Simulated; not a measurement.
# B2Ge at 11 levels of theory: results, times and hardware

B2Ge has 3 atoms, and is taken here as neutral and with spin multiplicity 3, which need not be its ground state. A run at the CCSDT(Q)/cc-pVTZ level (103 basis functions) took 47 s, on one NVIDIA H100 GPU and 2 threads of an AMD EPYC 7R13 (Zen 3).

Neighbour distances: B–Ge 1.94 Å, B–B 1.54 Å. Single points, run with an electronic-structure code.

| Method | Basis | Energy (hartree) | Correlation energy (hartree) | Wall time | Hardware | Notes |
| --- | --- | --- | --- | --- | --- | --- |
| PBE | cc-pVTZ (103 functions) | −2126.13925 | – | 12 s | 1 × NVIDIA H100 + 2 threads, AMD EPYC 7R13 (Zen 3) | unrestricted |
| r²SCAN | cc-pVTZ (103 functions) | −2126.48921 | – | 13 s | 1 × NVIDIA H100 + 2 threads, AMD EPYC 7R13 (Zen 3) | unrestricted |
| HF | cc-pVTZ (103 functions) | −2124.60440 | – | 18 s | 1 thread, AMD EPYC 7R13 (Zen 3) | unrestricted |
| B3LYP | cc-pVTZ (103 functions) | −2126.58244 | – | 10 s | 1 × NVIDIA H100 + 2 threads, AMD EPYC 7R13 (Zen 3) | unrestricted |
| PBE0 | cc-pVTZ (103 functions) | −2126.19318 | – | 10 s | 1 × NVIDIA H100 + 2 threads, AMD EPYC 7R13 (Zen 3) | unrestricted |
| ωB97M-V | cc-pVTZ (103 functions) | −2126.38666 | – | 12 s | 1 × NVIDIA H100 + 2 threads, AMD EPYC 7R13 (Zen 3) | unrestricted |
| B2PLYP | cc-pVTZ (103 functions) | −2126.06025 | – | 10 s | 1 × NVIDIA H100 + 2 threads, AMD EPYC 7R13 (Zen 3) | 16 frozen orbitals; unrestricted |
| RPA@PBE | cc-pVTZ (103 functions) | −2124.99030 | −0.44842 | 29 s | 1 × NVIDIA H100 + 2 threads, AMD EPYC 7R13 (Zen 3) | 16 frozen orbitals; unrestricted |
| SC-NEVPT2(10,10) | cc-pVDZ (55 functions) | −2124.70158 | – | 50 s | 1 thread, Arm Neoverse V2 | frozen core; restricted open-shell |
| CCSD(T) | cc-pVTZ (103 functions) | −2124.85213 | −0.24770 | 40 s | 1 × NVIDIA H100 + 2 threads, AMD EPYC 7R13 (Zen 3) | 16 frozen orbitals; unrestricted |
| CCSDT(Q) | cc-pVTZ (103 functions) | −2124.86008 | −0.28364 | 47 s | 1 × NVIDIA H100 + 2 threads, AMD EPYC 7R13 (Zen 3) | 16 frozen orbitals; restricted open-shell |

No ratio to PBE/cc-pVTZ is drawn for the higher levels, because of different hardware or settings or searches for a lower state. ⟨S²⟩ of the unrestricted determinant reaches 2.79, against 2.00 for a pure spin state. The T1 diagnostic reaches 0.078, so coupled cluster is less dependable here than usual.

The CCSDT(Q)/cc-pVTZ run was launched with `dft run in.yaml --threads 2 --pin off --events-out ev --progress --plain --max-ram 24576MiB --backend cuda --devices 0, --max-vram 18GiB`.

Each time is the wall time of a single run on a shared host, where other jobs can slow it. Other jobs may have used the GPU too. The times of the program are those of a development build of December 2026. Unless noted, its times include a search for a lower state from other starts. Results belong to these settings; their convergence is not shown here.
